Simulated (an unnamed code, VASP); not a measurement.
# The cost of calculations on Cd48S49

The system is a supercell of composition Cd48S49. A run at the HSE06 level (97 atoms, 1×1×1 shifted k mesh) took 2.5 min in the unnamed code, on one NVIDIA GB300 GPU and 8 threads of an Arm Neoverse V2.

Cell: 97 atoms, edges of 12.371, 14.284 and 13.421 Å, angles of 90°, 24.45 Å³ per atom. Single point with forces, populations and analysis of states, computed with the unnamed code. Settings: plane waves to 420 eV with PAW; a 1×1×1 shifted k mesh; no spin polarisation; symmetry off. HSE06 took 2.5 min on one NVIDIA GB300 GPU and 8 threads of an Arm Neoverse V2. Result: gap 2.60 eV, largest force 0.321 eV/Å.

The cell is the same as above. Single point with forces, stress and fields on a grid, computed with VASP 6.6.1. Settings: plane waves to 400 eV with PAW (Cd, S); a 1×1×1 shifted k mesh; no spin polarisation; symmetry off; PBEsol. Result: gap 1.49 eV, pressure 0.5 GPa, largest force 0.099 eV/Å.

The HSE06 run was launched with `dft run in.yaml --threads 8 --pin off --max-ram 118750MiB --runs-dir r --events-out ev --progress --plain --backend cuda --devices 0,`.

Times are wall-clock times, each measured once on a host shared with other jobs, which makes it rough. Other jobs may have used the GPU too. The times of the unnamed code are those of a development build of December 2026. Gaps lie between the cell's highest filled and lowest empty level on the k mesh. Results belong to these settings; their convergence is not shown here.
